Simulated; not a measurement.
# How long does r²SCAN take for LiC12?

The system is a crystal of composition LiC12. A relaxation of cell and atoms at the r²SCAN+rVV10 level (13 atoms, 14×14×8 k mesh) needed 6.4 min, on 4 threads of an Intel Xeon Platinum 8259CL (Cascade Lake). Every run below took under ten minutes.

Starting cell: 13 atoms, space group C2/m, edges of 4.261, 4.261 and 7.192 Å, angles of 95.7°, 78.6° and 120°, 8.53 Å³ per atom. Relaxations of cell and atoms, run with an electronic-structure code. Further output: fields on a grid. Settings: a 14×14×8 k mesh; no spin polarisation.
- PBE-D3(BJ) (plane waves to 420 eV with PAW): 2.6 min on 4 threads of an Intel Xeon 6975P-C (Granite Rapids); relaxed volume 8.64 Å³/atom, no gap
- r²SCAN+rVV10 (plane waves to 500 eV with PAW): 6.4 min on 4 threads of an Intel Xeon Platinum 8259CL (Cascade Lake); relaxed volume 8.51 Å³/atom, no gap

No ratio is drawn from the two times, since the runs differ in hardware and settings.

The r²SCAN+rVV10 run was launched with `dft run input.yaml --threads 4 --pin off --max-ram 14336MiB --backend cpu --events-out ev --progress --plain --runs-dir out`.

Times are wall-clock times, each measured once on a shared host, where other jobs can slow it. The times of the program are those of a development build of December 2026. Results belong to these settings; their convergence is not shown here.
